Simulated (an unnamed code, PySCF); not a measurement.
# Timings for CH5BCl2Si: r²SCAN, CCSD(T) and more

CH5BCl2Si (SMILES [SiH3]CB(Cl)Cl) has 10 atoms, and is taken here as neutral and with spin multiplicity 1. A run at the CCSD(T)/def2-SVP level (107 basis functions) finished in 4.2 s in the unnamed code, on 2 threads of an Intel Xeon 6975P-C (Granite Rapids).

Neighbour distances include: B–Cl 1.76 Å, Si–C 1.90 Å, B–C 1.55 Å, Si–H 1.49 Å. Single points, run with the unnamed code. Each one ran with 2 threads of an Intel Xeon 6975P-C (Granite Rapids).

| Method | Basis | Energy (hartree) | Correlation energy (hartree) | Wall time | Notes |
| --- | --- | --- | --- | --- | --- |
| MP2 | def2-TZVPP (258 functions) | −1274.33070 | −0.77777 | 3.6 s | 17 frozen orbitals |
| CCSD(T) | def2-SVP (107 functions) | −1273.74261 | −0.67319 | 4.2 s | 17 frozen orbitals |

No cost ratio is given, since the runs differ in settings.

Neighbour distances include: B–Cl 1.76 Å, Si–C 1.90 Å, B–C 1.55 Å, Si–H 1.49 Å. NMR calculation, run with PySCF 2.14.0 (with in-house routines). Settings: pcSseg-1 (131 functions); density fitting; B3LYP. Result: mean C shielding 161.5 ppm, mean H shielding 28.49 ppm, HOMO–LUMO gap 7.23 eV.

Another geometry was used too. Neighbour distances include: B–Cl 1.73 Å, Si–C 1.93 Å, B–C 1.55 Å, Si–H 1.46 Å. Single point, computed with the unnamed code. Settings: def2-SVP (107 functions); no search from other starts. r²SCAN-D4 took 1.0 s on 2 threads of an Intel Xeon 6975P-C (Granite Rapids). Result: energy −1275.40032 hartree, HOMO–LUMO gap 6.17 eV.

The CCSD(T)/def2-SVP run was launched with `dft run input.yaml --threads 2 --pin off --max-ram 4350MiB --events-out events.jsonl --progress --plain --runs-dir runs`.

Each time is the wall time of a single run on a host shared with other jobs, which makes it rough. The times of the unnamed code are those of a development build of December 2026. Unless noted, its times include a search for a lower state from other starts. The results hold for the settings shown, and need not be converged.
